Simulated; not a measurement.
# Si17N23O: results and run times by method

The system is a supercell of composition Si17N23O with a charge of −2 per cell. A run at the HSE06 level (41 atoms, 1×1×1 shifted k mesh) needed 89 s, on 7 threads of an Arm Neoverse V2. Every run below took under five minutes.

Starting cell: 41 atoms, edges of 7.625, 7.625 and 8.731 Å, angles of 90°, 90° and 120°, 10.72 Å³ per atom. Relaxation of the atoms, run with an electronic-structure code. Further output: populations. Settings: plane waves to 420 eV with PAW; a 1×1×1 shifted k mesh; spin-polarised; symmetry off. PBEsol took 30 s on 7 threads of an Arm Neoverse V2. Result: gap 0.32 eV, net moment 1.00 μB.

Cell: 41 atoms, edges of 7.625, 7.625 and 8.731 Å, angles of 90°, 90° and 120°, 10.72 Å³ per atom. Its atoms' positions may differ from those above. Single point with forces, populations and analysis of states, run with an electronic-structure code. Settings: plane waves to 420 eV with PAW; a 1×1×1 shifted k mesh; spin-polarised; symmetry off. HSE06 took 89 s on 7 threads of an Arm Neoverse V2. Result: gap 1.32 eV, largest force 0.910 eV/Å, net moment 1.00 μB.

At one k point in this cell, the results of HSE06 may be off. The forces show that the atoms are well away from equilibrium.

The HSE06 run was launched with `dft run in.yaml --threads 7 --pin off --max-ram 13300MiB --runs-dir r --events-out ev --progress --plain`.

Times are wall-clock times, each measured once on a host shared with other jobs, which makes it rough. The times of the program are those of a development build of December 2026. With spin, its times can include a search for a lower state. Gaps lie between the cell's highest filled and lowest empty level on the k mesh. The 1×1×1 mesh is coarse, and a denser one would cost more. Results belong to these settings; their convergence is not shown here.
